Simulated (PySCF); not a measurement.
# The cost of calculations on C3H7F3N

C3H7F3N (SMILES C[NH2+]CC(F)(F)F) has 14 atoms, and is taken here with a charge of +1 and with spin multiplicity 1. An NMR calculation at the PBE0/pcSseg-1 level (154 basis functions) needed 15 s in PySCF, on 1 thread of an Arm Neoverse V1. Every run below took under a minute.

Neighbour distances include: C–F 1.31 to 1.34 Å, C–N 1.48 Å, C–C 1.54 Å, N–H 1.03 Å. NMR calculations, run with PySCF 2.14.0 (with in-house routines). Settings: density fitting. Each run used 1 thread of an Arm Neoverse V1.

| Method | Basis | Mean C shielding (ppm) | Mean H shielding (ppm) | HOMO–LUMO gap (eV) | Wall time | Notes |
| --- | --- | --- | --- | --- | --- | --- |
| KT3 | MINI (42 functions) | 158.2 | 25.98 | 8.80 | 5.9 s | also field gradients |
| PBE0 | pcSseg-1 (154 functions) | 112.4 | 27.55 | 11.06 | 15 s | also field gradients |
| ωB97X-D | pcSseg-0 (77 functions) | 113.2 | 29.04 | 15.50 | 4.9 s |  |

No ratio to KT3/MINI is drawn for PBE0/pcSseg-1 or ωB97X-D/pcSseg-0, since the runs differ in settings.

Times are wall-clock times, each measured once on a shared host, where other jobs can slow it. Results belong to these settings; their convergence is not shown here.
